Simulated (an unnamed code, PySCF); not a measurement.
# What PBE and full CI cost for SnH2Cl

SnH2Cl has 4 atoms, and is taken here with a charge of +1 and with spin multiplicity 1. A run at the full CI/STO-3G level (38 basis functions) took 7.8 s in the unnamed code, on 1 thread of an Arm Neoverse V2.

Neighbour distances: Sn–Cl 2.34 Å, Sn–H 1.72 Å. Single points, computed with the unnamed code. Settings: STO-3G (38 functions). Each run used 1 thread of an Arm Neoverse V2.

| Method | Energy (hartree) | Correlation energy (hartree) | Wall time | Notes |
| --- | --- | --- | --- | --- |
| BLYP | −6421.29111 | – | 1.7 s |  |
| PBE | −6420.66527 | – | 1.8 s |  |
| r²SCAN | −6421.66066 | – | 4.8 s |  |
| HF | −6418.84452 | – | 0.53 s |  |
| B3LYP | −6421.47561 | – | 1.8 s |  |
| PBE0 | −6421.06848 | – | 1.8 s |  |
| ωB97M-V | −6421.63942 | – | 20 s |  |
| B2PLYP | −6420.85130 | – | 2.6 s | 23 frozen orbitals |
| MP2 | −6418.88798 | −0.04346 | 0.85 s | 23 frozen orbitals |
| RPA@PBE | −6418.94730 | −0.12579 | 2.5 s | 23 frozen orbitals |
| CCSD(T) | −6418.91108 | −0.06656 | 0.69 s | 23 frozen orbitals |
| CCSDT | −6418.91185 | −0.06733 | 0.82 s | 23 frozen orbitals |
| CCSDT(Q) | −6418.91196 | −0.06744 | 0.88 s | 23 frozen orbitals |
| CCSDTQ | −6418.91186 | −0.06734 | 12 s | 23 frozen orbitals |
| full CI | −6418.91185 | – | 7.8 s | 23 frozen orbitals |

With matching settings and hardware, full CI took about 4.4 times as long as PBE. No ratio to PBE is drawn for the other higher levels, because of different settings, a very short run or possibly different loads on the hosts. CCSDTQ lies 0.78 millihartree below CCSD(T).

The geometry is the same as above. Single points, computed with PySCF 2.14.0. Settings: STO-3G (38 functions). Hardware for each run: 1 thread of an Arm Neoverse V2.

| Method | Energy (hartree) | Correlation energy (hartree) | HOMO–LUMO gap (eV) | Notes |
| --- | --- | --- | --- | --- |
| PBE | −6420.66527 | – | 1.72 |  |
| r²SCAN | −6421.66074 | – | 2.03 |  |
| B3LYP | −6421.47561 | – | 3.30 |  |
| B2PLYP | −6420.85130 | – | – | 23 frozen orbitals |
| MP2 | −6418.88798 | −0.04346 | – | 23 frozen orbitals |
| CISD | −6418.90675 | −0.06223 | – | 23 frozen orbitals |
| CCSD(T) | −6418.91108 | −0.06656 | – | 23 frozen orbitals |
| CCSDT(Q) | −6418.91196 | −0.06744 | – | 23 frozen orbitals |

CCSDT(Q) lies 0.88 millihartree below CCSD(T).

The full CI run was launched with `dft run input.yaml --threads 1 --pin off --max-ram 2610MiB --events-out events.jsonl --progress --plain --runs-dir runs`.

Each time is the wall time of a single run on a host shared with other jobs, which makes it rough. The unnamed code was a development build of December 2026, and later builds may differ in speed. Unless noted, its times include a search for a lower state from other starts. The results hold for the settings shown, and need not be converged.
